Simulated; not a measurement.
AgGaTe2 at 2 levels of theory: results, times and hardware

The system is a crystal of composition AgGaTe2. A run at the r²SCAN level (8 atoms, 6×6×6 k mesh) finished in 32 s, on 2 threads of an AMD EPYC 7R13 (Zen 3). Every run below took under five minutes.

Cell: 8 atoms, space group I4_1/amd, edges of 7.222 Å, angles of 132.8°, 132.8° and 69°, 24.90 Å³ per atom. Single points with forces, stress and bands on a path, computed with an electronic-structure code. Settings: a 6×6×6 k mesh; no spin polarisation. Each one ran with 2 threads of an AMD EPYC 7R13 (Zen 3).

Method  Basis        Gap (eV)  Pressure (GPa)  Largest force (eV/Å)  Wall time
PBE     PAW, 420 eV  none      1.2             0.096                 25 s
r²SCAN  PAW, 500 eV  none      0.0             0.000                 32 s

No cost ratio is given, since the runs differ in settings.

Starting cell: 8 atoms, space group I4_1/amd, edges of 7.233 Å, angles of 132.3°, 132.3° and 69.7°, 25.36 Å³ per atom. Relaxation of cell and atoms, run with an electronic-structure code. Further output: fields on a grid. Settings: plane waves to 500 eV with PAW; a 6×6×6 k mesh; no spin polarisation. r²SCAN took 2.5 min on 2 threads of an AMD EPYC 7R13 (Zen 3). Result: relaxed volume 24.90 Å³/atom, no gap.

The r²SCAN (single point) run was launched with:
    dft run input.yaml --threads 2 --pin off --max-ram 29491MiB --backend cpu --events-out ev --progress --plain --runs-dir out

Times are wall-clock times, each measured once on a host shared with other jobs, which makes it rough. The program was a development build of December 2026, and later builds may differ in speed. Results belong to these settings; their convergence is not shown here.
